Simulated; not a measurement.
# How long does HSE06 take for Ho2O3?

The system is a crystal of composition Ho2O3. A run at the HSE06 level (5 atoms, 6×6×4 k mesh) took 16 min, on 1 thread of an Arm Neoverse V1.

Cell: 5 atoms, space group P-3m1, edges of 3.640, 3.640 and 5.851 Å, angles of 90°, 90° and 120°, 13.43 Å³ per atom. Single points, computed with an electronic-structure code. Settings: plane waves to 690 eV with PAW (another set); a 6×6×4 k mesh; no spin polarisation. Each run used 1 thread of an Arm Neoverse V1.

| Method | Gap (eV) | Pressure (GPa) | Largest force (eV/Å) | Wall time | Notes |
| --- | --- | --- | --- | --- | --- |
| PBE | 4.28 | – | – | 7.3 s | started from an earlier run; also analysis of states |
| HSE06 | 5.80 | −2.7 | 0.087 | 16 min | also forces, stress, bands on a path, DOS and populations |

No cost ratio is given, since the runs differ in settings. From PBE to HSE06 the gap goes from 4.28 to 5.80 eV.

The HSE06 run was launched with `dft run input.yaml --threads 1 --pin off --max-ram 2816MiB --backend cpu --events-out ev --progress --plain --runs-dir out`.

Times are wall-clock times, each measured once on a shared host, where other jobs can slow it. The times of the program are those of a development build of December 2026. Gaps are read on the k mesh, which can miss the band edges. The results hold for the settings shown, and need not be converged.
